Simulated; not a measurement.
# TaH2O3Cl: results and run times by method

TaH2O3Cl has 7 atoms, and is taken here with a charge of +1 and with spin multiplicity 2. A run at the r²SCANh-D3(BJ)/ANO-RCC-VTZP level (256 basis functions) needed 7.6 min, on 4 threads of an Arm Neoverse V1. Every run below took under ten minutes.

Neighbour distances: Ta–Cl 2.31 Å, Ta–O 1.71 to 1.90 Å, O–H 0.96 Å. Single points, computed with an electronic-structure code. Settings: unrestricted. Each one ran with 4 threads of an Arm Neoverse V1.
- B3LYP5 (def2-mTZVP, 136 functions; scalar-relativistic; core potential; also forces): 34 s; energy −745.25160 hartree
- r²SCANh-D3(BJ) (ANO-RCC-VTZP, 256 functions): 7.6 min; energy −16295.49708 hartree

No cost ratio is given, since the runs differ in settings.

The r²SCANh-D3(BJ)/ANO-RCC-VTZP run was launched with `dft run in.yaml --threads 4 --pin off --events-out ev --progress --plain --max-ram 10444MiB`.

Each time is the wall time of a single run on a host shared with other jobs, which makes it rough. The times of the program are those of a development build of December 2026. Unless noted, its times include a search for a lower state from other starts. Results belong to these settings; their convergence is not shown here.
